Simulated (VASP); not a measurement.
# The cost of calculations on In2Bi

The system is a crystal of composition In2Bi. A run at the r²SCAN-D4+SOC level (3 atoms, 6×6×8 k mesh) needed 41 min in VASP, with 1 MPI rank on an AMD EPYC (Zen 5).

Cell: 3 atoms, space group P-6m2, edges of 5.482, 5.482 and 3.354 Å, angles of 90°, 90° and 120°, 29.10 Å³ per atom. Single points with forces and stress, run with VASP 6.6.1.

| Method | Basis | k mesh | Gap (eV) | Pressure (GPa) | Wall time | Hardware | Notes |
| --- | --- | --- | --- | --- | --- | --- | --- |
| PBE+U | PAW (Bi_d, In_d), 500 eV | 3×3×4 | none | 1.3 | 11 s | 1 MPI rank, AMD EPYC 7R13 (Zen 3) | U = 2.9 eV on In; no spin polarisation |
| PBEsol | PAW (Bi_d, In_d), 500 eV | 12×12×12 | none | −1.5 | 2.3 min | 1 MPI rank, AMD EPYC (Zen 5) | no spin polarisation |
| r²SCAN-D4+SOC | PAW (Bi_d, In_d), 550 eV | 6×6×8 | – | −0.2 | 41 min | 1 MPI rank, AMD EPYC (Zen 5) | noncollinear spin; also populations and fields on a grid |

No ratio to PBE+U is drawn for r²SCAN-D4+SOC, since the runs differ in hardware and settings. The time of r²SCAN-D4+SOC includes a first step with PBE, which took 5.4 min.

Each step of the r²SCAN-D4+SOC run was launched with `mpirun -np 1 vasp_ncl > vasp.out`.

Each time is the wall time of a single run on a shared host, where other jobs can slow it. The 3×3×4 mesh is coarse, and a denser one would cost more. The results hold for the settings shown, and need not be converged.
